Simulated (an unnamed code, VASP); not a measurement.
# The cost of calculations on OsHg

The system is a crystal of composition OsHg. A run at the r²SCAN level (2 atoms, 10×10×10 k mesh) finished in 37 s in the unnamed code, on 1 thread of an Intel Xeon Platinum 8259CL (Cascade Lake), building on an earlier run.

Starting cell: 2 atoms, space group Pm-3m, edges of 3.246 Å, angles of 90°, 17.11 Å³ per atom. Relaxation of cell and atoms, run with VASP 6.6.1. Settings: plane waves to 600 eV with PAW (Hg, Os); an 18×18×18 k mesh; no spin polarisation; PBE. Result: relaxed volume 17.27 Å³/atom, no gap.

Another cell: 2 atoms, space group Pm-3m, edges of 3.435 Å, angles of 90°, 20.27 Å³ per atom. Single point with forces, stress, bands on a path, DOS, Bader charges, populations and fields on a grid, computed with the unnamed code. Settings: plane waves to 500 eV with PAW; a 10×10×10 k mesh; no spin polarisation; started from an earlier run. r²SCAN took 37 s on 1 thread of an Intel Xeon Platinum 8259CL (Cascade Lake). Result: no gap, pressure −24.1 GPa.

The r²SCAN run was launched with `dft run input.yaml --threads 1 --pin off --max-ram 2560MiB --backend cpu --events-out ev --progress --plain --runs-dir out`.

Each time is the wall time of a single run on a host shared with other jobs, which makes it rough. The times of the unnamed code are those of a development build of December 2026. Results belong to these settings; their convergence is not shown here.
